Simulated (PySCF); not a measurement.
# What revPBE and PBE0 cost for C4H5AlS

C4H5AlS has 11 atoms, and is taken here as neutral and with spin multiplicity 1. A TDDFT calculation at the PBE0/def2-SVPD level (171 basis functions) needed 20 s in PySCF, on 1 thread of an Arm Neoverse V1. Every run below took under a minute.

Neighbour distances include: Al–S 2.62 Å, C–S 1.72 to 1.78 Å, Al–C 1.95 Å, C–C 1.36 to 1.41 Å. TDDFT calculations with polarisability, run with PySCF 2.14.0 (with in-house routines). Settings: density fitting. Each one ran with 1 thread of an Arm Neoverse V1.
- revPBE (cc-pVTZ, 258 functions; 1 singlet and 2 triplets): 38 s; lowest singlet excitation 3.72 eV, HOMO–LUMO gap 3.69 eV
- PBE0 (def2-SVPD, 171 functions; 6 singlets and 2 triplets; also fields on a grid): 20 s; lowest singlet excitation 4.24 eV, HOMO–LUMO gap 5.49 eV

No cost ratio is given, since the runs differ in settings.

Times are wall-clock times, each measured once on a shared host, where other jobs can slow it. The results hold for the settings shown, and need not be converged.
